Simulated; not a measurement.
# How long does CCSD(T) take for C4H13NSi?

C4H13NSi has 19 atoms, and is taken here with a charge of +1 and with spin multiplicity 2. A run at the CCSD(T)/def2-SVP level (153 basis functions) took 3.4 min, on 4 threads of an Intel Xeon at 2.5 GHz, building on an earlier run. Every run below took under five minutes.

Neighbour distances include: Si–N 1.76 Å, Si–C 1.89 to 1.90 Å, C–N 1.45 Å, N–H 1.02 Å. Single points, run with an electronic-structure code. Settings: unrestricted; no search from other starts. Hardware for each run: 4 threads of an Intel Xeon at 2.5 GHz.

| Method | Basis | Energy (hartree) | Correlation energy (hartree) | Wall time | Notes |
| --- | --- | --- | --- | --- | --- |
| PBE-D4 | def2-TZVP (270 functions) | −503.90389 | – | 12 s | started from an earlier run |
| LC-ωPBE | def2-TZVP (270 functions) | −504.11112 | – | 17 s | started from an earlier run |
| PBE0-D4 | def2-TZVP (270 functions) | −503.96118 | – | 21 s |  |
| CCSD(T) | def2-SVP (153 functions) | −502.88767 | −0.93113 | 3.4 min | 10 frozen orbitals; started from an earlier run |

No ratio to PBE-D4/def2-TZVP is drawn for LC-ωPBE/def2-TZVP, PBE0-D4/def2-TZVP or CCSD(T)/def2-SVP, because of different settings or a start from an earlier run.

The CCSD(T)/def2-SVP run was launched with `dft run in.yaml --threads 4 --pin off --events-out ev --progress --plain --max-ram 4787MiB`.

Each time is the wall time of a single run on a host shared with other jobs, which makes it rough. The program was a development build of December 2026, and later builds may differ in speed. Results belong to these settings; their convergence is not shown here.
